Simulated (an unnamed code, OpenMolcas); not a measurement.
What B97-1 cost for LiO

LiO has 2 atoms, and is taken here with a charge of −1 and with spin multiplicity 1. A run at the B97-1/ANO-RCC-VQZP level (110 basis functions) took 15 s in OpenMolcas, on 1 thread of an Arm Neoverse V1.

Neighbour distances: Li–O 1.68 Å. Single point, computed with the unnamed code. Settings: 6-31G* (30 functions); unrestricted; CCSD(T) (1 frozen orbital). Result: energy −82.43877 hartree, correlation energy −0.16531 hartree.

⟨S²⟩ of the unrestricted determinant reaches 1.01, against 0.00 for a pure spin state.

The geometry is the same as above. Single point, computed with OpenMolcas 26.06. Settings: ANO-RCC-VQZP (110 functions); DKH2. B97-1 took 15 s on 1 thread of an Arm Neoverse V1. Result: energy −82.75198 hartree, HOMO–LUMO gap 1.22 eV.

The highest filled level lies above zero in at least one run, where the extra charge is then held only by the finite basis.

The B97-1/ANO-RCC-VQZP run was launched with:
    pymolcas job.inp > job.log

Times are wall-clock times, each measured once on a shared host, where other jobs can slow it. The unnamed code was a development build of December 2026. The results hold for the settings shown, and need not be converged.
